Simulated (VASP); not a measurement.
# Timings for CsAl2S4: PBE and HSE06

The system is a crystal of composition CsAl2S4. A run at the HSE06 level (7 atoms, 2×2×2 k mesh) took 4.1 min in VASP, with 1 MPI rank on an Intel Xeon Platinum 8488C (Sapphire Rapids).

Cell: 7 atoms, space group I-4, edges of 5.802, 5.802 and 6.801 Å, angles of 64.7°, 64.7° and 90°, 26.08 Å³ per atom. Single points with forces and stress, run with VASP 6.6.1. Settings: no spin polarisation.
- PBE (plane waves to 500 eV with PAW (Al, Cs_sv, S); 7×7×7 mesh): 2.8 min with 1 MPI rank on an Intel Xeon; no gap, pressure 3.2 GPa, largest force 3.744 eV/Å
- HSE06 (plane waves to 400 eV with PAW (Al, Cs_sv, S); 2×2×2 mesh; also fields on a grid): 4.1 min with 1 MPI rank on an Intel Xeon Platinum 8488C (Sapphire Rapids); no gap, pressure 1.9 GPa, largest force 3.997 eV/Å

No ratio is drawn from the two times, since the runs differ in hardware and settings. The forces show that the atoms are well away from equilibrium. The time of HSE06 includes a first step with PBE, which took 17 s. A busy host probably lengthened the run of HSE06.

Each step of the HSE06 run was launched with `mpirun -np 1 vasp_std > vasp.out`.

Each time is the wall time of a single run on a host shared with other jobs, which makes it rough. The 2×2×2 mesh is coarse, and a denser one would cost more. The results hold for the settings shown, and need not be converged.
